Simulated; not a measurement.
# C2H6BN at 12 levels of theory: results, times and hardware

C2H6BN (SMILES CB1CN1) has 10 atoms, and is taken here as neutral and with spin multiplicity 1. A run at the CCSD(T)/def2-TZVPP level (208 basis functions) finished in 83 s, on 2 threads of an Arm Neoverse V1. Every run below took under five minutes.

Neighbour distances include: C–N 1.47 Å, B–N 1.35 Å, B–C 1.55 to 1.56 Å, N–H 1.00 Å. Single points, computed with an electronic-structure code. Each one ran with 2 threads of an Arm Neoverse V1.

| Method | Basis | Energy (hartree) | Correlation energy (hartree) | HOMO–LUMO gap (eV) | Dipole (D) | Wall time | Notes |
| --- | --- | --- | --- | --- | --- | --- | --- |
| LDA | def2-TZVPP (208 functions) | −157.98802 | – | 5.87 | – | 1.4 s |  |
| revPBE-D4 | def2-TZVPP (208 functions) | −159.44477 | – | 6.05 | – | 2.3 s |  |
| B97M-V | def2-TZVPP (208 functions) | −159.47798 | – | 6.72 | – | 11 s |  |
| r²SCAN-D4 | def2-TZVPP (208 functions) | −159.37411 | – | 6.60 | 0.80 | 5.0 s | also forces |
| HSE06-D4 | def2-TZVPP (208 functions) | −159.26960 | – | 7.55 | – | 3.1 s |  |
| PBE0-D4 | def2-TZVPP (208 functions) | −159.27968 | – | 8.35 | – | 2.8 s |  |
| r²SCANh-D4 | def2-TZVPP (208 functions) | −159.36809 | – | 7.45 | – | 4.3 s |  |
| PBE-QIDH | def2-TZVPP (208 functions) | −159.24890 | – | – | – | 5.5 s | 4 frozen orbitals |
| MP2 | def2-QZVPP (408 functions) | −159.10482 | −0.69168 | – | – | 26 s | 4 frozen orbitals |
| RPA@PBE | def2-TZVPP (208 functions) | −159.44513 | −1.07460 | – | – | 5.5 s | 4 frozen orbitals |
| CCSD | def2-TZVPP (208 functions) | −159.16601 | −0.76045 | – | – | 60 s | no frozen orbitals |
| CCSD(T) | def2-TZVPP (208 functions) | −159.11625 | −0.71069 | – | – | 83 s | 4 frozen orbitals |

With matching settings and hardware, PBE-QIDH/def2-TZVPP took about 4.1 times as long as LDA/def2-TZVPP, RPA@PBE/def2-TZVPP about 4.1 times and CCSD(T)/def2-TZVPP about 61 times. No ratio to LDA/def2-TZVPP is drawn for r²SCAN-D4/def2-TZVPP or MP2/def2-QZVPP, since the runs differ in settings.

The CCSD(T)/def2-TZVPP run was launched with `dft run in.yaml --threads 2 --pin off --events-out ev --progress --plain --max-ram 4352MiB`.

Times are wall-clock times, each measured once on a host shared with other jobs, which makes it rough. The program was a development build of December 2026, and later builds may differ in speed. Unless noted, its times include a search for a lower state from other starts. The results hold for the settings shown, and need not be converged.
